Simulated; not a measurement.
# What HF and r²SCAN cost for C4H8N2Si

C4H8N2Si (SMILES NC1=CC=C(N)[SiH2]1) has 15 atoms, and is taken here as neutral and with spin multiplicity 1. A run at the r²SCAN-D4/def2-SVP level (142 basis functions) finished in 1.1 s, on 2 threads of an AMD EPYC 9R45 (Zen 5).

Neighbour distances include: Si–C 1.89 Å, C–N 1.39 Å, C–C 1.35 to 1.45 Å, Si–H 1.47 Å. Single points, run with an electronic-structure code. Each one ran with 2 threads of an AMD EPYC 9R45 (Zen 5).

| Method | Basis | Energy (hartree) | HOMO–LUMO gap (eV) | Wall time | Notes |
| --- | --- | --- | --- | --- | --- |
| r²SCAN-D4 | def2-SVP (142 functions) | −555.72952 | 2.47 | 1.1 s | no search from other starts |
| HF | STO-3G (47 functions) | −547.29469 | – | 0.16 s |  |

No ratio is drawn from the two times, since the runs differ in settings.

The r²SCAN-D4/def2-SVP run was launched with `dft run input.yaml --threads 2 --pin off --max-ram 5220MiB --events-out events.jsonl --progress --plain --runs-dir runs`.

Times are wall-clock times, each measured once on a host shared with other jobs, which makes it rough. The times of the program are those of a development build of December 2026. Unless noted, its times include a search for a lower state from other starts. The results hold for the settings shown, and need not be converged.
